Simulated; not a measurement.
# Sn32O63: results and run times by method

The system is a supercell of composition Sn32O63 with a charge of +2 per cell. A run at the HSE06 level (95 atoms, 1×1×1 k mesh) needed 60 s, on one NVIDIA H100 GPU and 4 threads of an AMD EPYC 7R13 (Zen 3), building on an earlier run. Every run below took under five minutes.

Cell: 95 atoms, edges of 11.626, 11.626 and 13.654 Å, angles of 54°, 54° and 71.9°, 12.71 Å³ per atom. Single points with forces, run with an electronic-structure code. Settings: a 1×1×1 k mesh; spin-polarised; total moment held. Hardware for each run: one NVIDIA H100 GPU and 4 threads of an AMD EPYC 7R13 (Zen 3).

| Method | Basis | Gap (eV) | Largest force (eV/Å) | Net moment (μB) | Wall time | Notes |
| --- | --- | --- | --- | --- | --- | --- |
| PBE | PAW (an earlier set), 420 eV | none | 0.003 | 2.00 | 3.5 s | started from an earlier run |
| r²SCAN | PAW (an earlier set), 500 eV | none | 0.123 | 2.00 | 4.8 s |  |
| HSE06 | PAW (an earlier set), 420 eV | none | 0.303 | 2.00 | 60 s | started from an earlier run; also populations, field gradients and analysis of states |

No ratio to PBE is drawn for r²SCAN or HSE06, since the runs differ in settings. At one k point in this cell, the results of HSE06 may be off.

Times are wall-clock times, each measured once on a shared host, where other jobs can slow it. Other jobs may have used the GPU too. The program was a development build of December 2026, and later builds may differ in speed. With spin, its times can include a search for a lower state. The 1×1×1 mesh is coarse, and a denser one would cost more. Results belong to these settings; their convergence is not shown here.
